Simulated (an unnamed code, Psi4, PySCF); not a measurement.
# The cost of calculations on RbCl

RbCl (SMILES [Cl][Rb]) has 2 atoms, and is taken here as neutral and with spin multiplicity 1. A run at the CCSD(T)/def2-TZVPP level (82 basis functions) needed 2.8 s in the unnamed code, on 1 thread of an Arm Neoverse V2.

Neighbour distances: Rb–Cl 2.84 Å. Single points, computed with the unnamed code.

| Method | Basis | Energy (hartree) | Correlation energy (hartree) | HOMO–LUMO gap (eV) | Wall time | Hardware | Notes |
| --- | --- | --- | --- | --- | --- | --- | --- |
| PBE | def2-TZVPP (82 functions) | −484.19330 | – | 2.71 | 3.3 s | 1 thread, Arm Neoverse V2 | core potential |
| revPBE | def2-TZVPP (82 functions) | −484.32460 | – | 2.58 | 3.3 s | 1 thread, Arm Neoverse V2 | core potential |
| r²SCAN | def2-TZVPP (82 functions) | −484.37013 | – | 3.64 | 7.5 s | 1 thread, Arm Neoverse V2 | core potential |
| HF | def2-TZVPP (82 functions) | −483.39492 | – | 8.58 | 0.68 s | 1 thread, Arm Neoverse V2 | core potential |
| HSE06 | def2-TZVPP (82 functions) | −484.22221 | – | 3.77 | 3.9 s | 1 thread, Arm Neoverse V2 | core potential |
| PBE0 | def2-TZVPP (82 functions) | −484.23153 | – | 4.46 | 3.3 s | 1 thread, Arm Neoverse V2 | core potential |
| ωB97M-V | def2-TZVPP (82 functions) | −484.30634 | – | 7.24 | 39 s | 1 thread, Arm Neoverse V2 | core potential |
| PBE-QIDH | def2-TZVPP (82 functions) | −484.09224 | – | – | 4.8 s | 1 thread, Arm Neoverse V2 | 5 frozen orbitals; core potential |
| MP2 | def2-TZVPP (82 functions) | −483.68683 | −0.29190 | – | 0.78 s | 1 thread, Arm Neoverse V2 | 5 frozen orbitals; core potential |
| RPA@PBE | def2-TZVPP (82 functions) | −483.86240 | −0.48173 | – | 5.4 s | 1 thread, Arm Neoverse V2 | 5 frozen orbitals; core potential |
| CCSD(T) | def2-TZVPP (82 functions) | −483.72239 | −0.32746 | – | 2.8 s | 1 thread, Arm Neoverse V2 | 5 frozen orbitals; core potential |
| CCSDT | STO-3G (31 functions) | −3362.36120 | −0.02196 | – | 0.54 s | 1 thread, Arm Neoverse V1 | 19 frozen orbitals |
| CCSDT(Q) | STO-3G (31 functions) | −3362.36119 | −0.02194 | – | 0.87 s | 1 thread, Arm Neoverse V1 | 19 frozen orbitals |
| CCSDTQ | STO-3G (31 functions) | −3362.36118 | −0.02194 | – | 9.9 s | 1 thread, Arm Neoverse V1 | 19 frozen orbitals |
| full CI | STO-3G (31 functions) | −3362.36118 | – | – | 1.1 s | 1 thread, Arm Neoverse V1 | 19 frozen orbitals |

At the same numerical settings on the same kind of machine, ωB97M-V/def2-TZVPP took about 12 times as long as PBE/def2-TZVPP, PBE-QIDH/def2-TZVPP about 1.5 times and RPA@PBE/def2-TZVPP about 1.6 times. No ratio to PBE/def2-TZVPP is drawn for some of the others, because of different hardware or settings or a very short run. MP2/def2-TZVPP gives 89 % of the correlation energy of CCSD(T)/def2-TZVPP.

The geometry is the same as above. Single points, run with Psi4 1.11. Settings: def2-TZVPP (82 functions); core potential. Each one ran with 1 thread of an Intel Xeon at 2.5 GHz (Skylake/Cascade Lake).

| Method | Energy (hartree) | Correlation energy (hartree) | HOMO–LUMO gap (eV) | Dipole (D) | Notes |
| --- | --- | --- | --- | --- | --- |
| PBE | −484.19330 | – | 2.71 | 10.43 | also forces |
| r²SCAN | −484.37005 | – | 3.64 | 10.90 |  |
| HF | −483.39492 | – | 8.58 | 11.35 |  |
| ωB97M-V | −484.30638 | – | 7.24 | 10.93 |  |
| DSD-PBEP86 | −483.96897 | – | – | – | 5 frozen orbitals; density fitting for correlation |
| MP2 | −483.68683 | −0.29190 | – | – | 5 frozen orbitals |
| MP3 | −483.71276 | −0.31784 | – | – | 5 frozen orbitals |
| CCSD(T) | −483.72239 | −0.32746 | – | – | 5 frozen orbitals |

MP2 gives 89 % of the correlation energy of CCSD(T).

The geometry is the same as above. Single points, run with PySCF 2.14.0. Settings: STO-3G (31 functions). Hardware for each run: 1 thread of an Arm Neoverse V1.

| Method | Energy (hartree) | Correlation energy (hartree) | HOMO–LUMO gap (eV) | Dipole (D) | Notes |
| --- | --- | --- | --- | --- | --- |
| PBE | −3363.67918 | – | 2.71 | 10.09 |  |
| r²SCAN | −3364.42310 | – | 3.54 | 10.78 |  |
| HF | −3362.33925 | – | 11.66 | 11.70 |  |
| PBE0 | −3363.98284 | – | 4.93 | 10.73 |  |
| B2PLYP | −3363.86336 | – | – | – | 19 frozen orbitals |
| MP2 | −3362.35776 | −0.01851 | – | – | 19 frozen orbitals |
| CISD | −3362.36066 | −0.02141 | – | – | 19 frozen orbitals |
| CCSD(T) | −3362.36117 | −0.02192 | – | – | 19 frozen orbitals |
| CCSDT(Q) | −3362.36119 | −0.02194 | – | – | 19 frozen orbitals |

No ratio to PBE is drawn for the higher levels, because of a very short run.

Neighbour distances at the start: Rb–Cl 2.84 Å. Geometry optimisations, run with the unnamed code. Settings: def2-TZVPP (82 functions); core potential. Each run used 2 threads of an Arm Neoverse V1.

| Method | Energy (hartree) | Dipole (D) | Wall time | Notes |
| --- | --- | --- | --- | --- |
| PBE-D4 | −484.19412 | 10.45 | 3.7 s |  |
| r²SCAN-D4 | −484.37028 | 10.95 | 7.6 s |  |
| B3LYP-D4 | −484.41624 | 10.81 | 4.9 s |  |
| B2PLYP | −484.18078 | – | 11 s | 5 frozen orbitals |

No ratio to PBE-D4 is drawn for r²SCAN-D4, B3LYP-D4 or B2PLYP, because of possibly different numbers of steps.

The CCSD(T)/def2-TZVPP (unnamed code) run was launched with `dft run molecule.yaml --threads 1 --pin off --max-ram 3480MiB --events-out events.jsonl --progress --plain --runs-dir runs`.

Each time is the wall time of a single run on a host shared with other jobs, which makes it rough. The unnamed code was a development build of December 2026, and later builds may differ in speed. Unless noted, its times include a search for a lower state from other starts. Results belong to these settings; their convergence is not shown here.
